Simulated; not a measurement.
# RbHgTe: results and run times by method

The system is a crystal of composition RbHgTe. A run at the r²SCAN level (6 atoms, 12×12×4 k mesh) needed 2.2 min, on 1 thread of an Intel Xeon 6975P-C (Granite Rapids). Every run below took under five minutes.

Cell: 6 atoms, space group P6_3/mmc, edges of 5.352, 5.352 and 9.733 Å, angles of 90°, 90° and 120°, 40.23 Å³ per atom. Single points with forces, stress, bands on a path, DOS, Bader charges, populations and fields on a grid, computed with an electronic-structure code. Settings: a 12×12×4 k mesh; no spin polarisation. Each run used 1 thread of an Intel Xeon 6975P-C (Granite Rapids).
- PBE (plane waves to 420 eV with PAW): 86 s; no gap, pressure 0.0 GPa
- r²SCAN (plane waves to 500 eV with PAW): 2.2 min; no gap, pressure −0.7 GPa

No cost ratio is given, since the runs differ in settings.

The r²SCAN run was launched with `dft run input.yaml --threads 1 --pin off --max-ram 2560MiB --backend cpu --events-out ev --progress --plain --runs-dir out`.

Times are wall-clock times, each measured once on a shared host, where other jobs can slow it. The program was a development build of December 2026, and later builds may differ in speed. Results belong to these settings; their convergence is not shown here.
